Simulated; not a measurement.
GaBPH at 12 levels of theory: results, times and hardware

GaBPH has 4 atoms, and is taken here as neutral and with spin multiplicity 3, which need not be its ground state. A run at the CCSDT(Q)/cc-pVDZ level (64 basis functions) needed 4.1 min, on 1 thread of an Arm Neoverse V1.

Neighbour distances: Ga–P 2.47 Å, B–P 1.90 Å, P–H 1.43 Å. Single points, computed with an electronic-structure code. Settings: cc-pVDZ (64 functions). Hardware for each run: 1 thread of an Arm Neoverse V1.

Method    Energy (hartree)  Correlation energy (hartree)  Dipole (D)  Wall time  Notes
PBE       −2290.98227       –                             –           8.0 s      unrestricted
r²SCAN    −2291.41503       –                             2.18        17 s       unrestricted; also forces
HF        −2289.09631       –                             –           6.5 s      unrestricted
B3LYP     −2291.53890       –                             –           11 s       unrestricted
HSE06     −2291.04205       –                             –           11 s       unrestricted
ωB97M-V   −2291.32340       –                             2.66        62 s       unrestricted; also forces
B2PLYP    −2290.88504       –                             –           16 s       20 frozen orbitals; unrestricted
MP2       −2289.31431       −0.22050                      –           14 s       15 frozen orbitals; restricted open-shell; also forces
RPA@PBE   −2289.46170       −0.41654                      –           11 s       20 frozen orbitals; unrestricted
CCSD(T)   −2289.34754       −0.25123                      –           50 s       20 frozen orbitals; unrestricted; also forces
BCCD(T)   −2289.34768       −0.25137                      –           39 s       20 frozen orbitals; unrestricted
CCSDT(Q)  −2289.35043       −0.25412                      –           4.1 min    20 frozen orbitals; unrestricted

No ratio to PBE is drawn for the higher levels, because of different settings or searches for a lower state. CCSDT(Q) lies 2.89 millihartree below CCSD(T).

The CCSDT(Q) run was launched with:
    dft run in.yaml --threads 1 --pin off --events-out ev --progress --plain --max-ram 2393MiB

Each time is the wall time of a single run on a host shared with other jobs, which makes it rough. The program was a development build of December 2026, and later builds may differ in speed. Unless noted, its times include a search for a lower state from other starts. Results belong to these settings; their convergence is not shown here.
